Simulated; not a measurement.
# Timings for MnSi15O32: PBE and r²SCAN

The system is a supercell of composition MnSi15O32. A run at the r²SCAN level (48 atoms, 3×3×3 k mesh) finished in 3.9 min, on 4 threads of an AMD EPYC 9R14 (Zen 4).

Starting cell: 48 atoms, edges of 9.906 Å, angles of 119.6°, 119.6° and 90.7°, 14.40 Å³ per atom. Relaxation of the atoms, computed with an electronic-structure code. Further output: populations, fields on a grid and field gradients. Settings: plane waves to 420 eV with PAW; a 3×3×3 k mesh; spin-polarised. PBE took 12 min on 4 threads of an AMD EPYC 9R14 (Zen 4). Result: gap 0.72 eV, net moment 3.00 μB.

Cell: 48 atoms, edges of 9.906 Å, angles of 119.6°, 119.6° and 90.7°, 14.40 Å³ per atom. Its atoms' positions may differ from those above. Single point with forces, stress, populations, fields on a grid and field gradients, run with an electronic-structure code. Settings: plane waves to 500 eV with PAW; a 3×3×3 k mesh; spin-polarised. r²SCAN took 3.9 min on 4 threads of an AMD EPYC 9R14 (Zen 4). Result: gap 1.16 eV, pressure −3.6 GPa, largest force 0.389 eV/Å, net moment 3.00 μB.

The r²SCAN run was launched with `dft run input.yaml --threads 4 --pin off --max-ram 10240MiB --backend cpu --events-out ev --progress --plain --runs-dir out`.

Each time is the wall time of a single run on a host shared with other jobs, which makes it rough. The times of the program are those of a development build of December 2026. With spin, its times can include a search for a lower state. Gaps lie between the cell's highest filled and lowest empty level on the k mesh. The results hold for the settings shown, and need not be converged.
